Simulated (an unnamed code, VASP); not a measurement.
How long does r²SCAN take for CuSbS3?

The system is a crystal of composition CuSbS3. A relaxation of cell and atoms at the r²SCAN+rVV10 level (10 atoms, 6×6×6 k mesh) finished in 1.8 min in the unnamed code, on 4 threads of an Arm Neoverse V1.

Starting cell: 10 atoms, space group I4/mcm, edges of 6.807 Å, angles of 120.6°, 120.6° and 89°, 22.10 Å³ per atom. Relaxation of cell and atoms, computed with the unnamed code. Settings: plane waves to 500 eV with PAW; a 6×6×6 k mesh; no spin polarisation. r²SCAN+rVV10 took 1.8 min on 4 threads of an Arm Neoverse V1. Result: relaxed volume 22.22 Å³/atom, no gap.

The cell is the same as at the start above. Single point with forces and stress, run with VASP 6.6.1. Settings: plane waves to 520 eV with PAW (Cu, S, Sb); a 4×4×4 k mesh; no spin polarisation; PBEsol. Result: no gap, pressure 0.1 GPa, largest force 0.025 eV/Å.

The r²SCAN+rVV10 run was launched with:
    dft run input.yaml --threads 4 --pin off --max-ram 4608MiB --backend cpu --events-out ev --progress --plain --runs-dir out

Each time is the wall time of a single run on a host shared with other jobs, which makes it rough. The unnamed code was a development build of December 2026, and later builds may differ in speed. The results hold for the settings shown, and need not be converged.
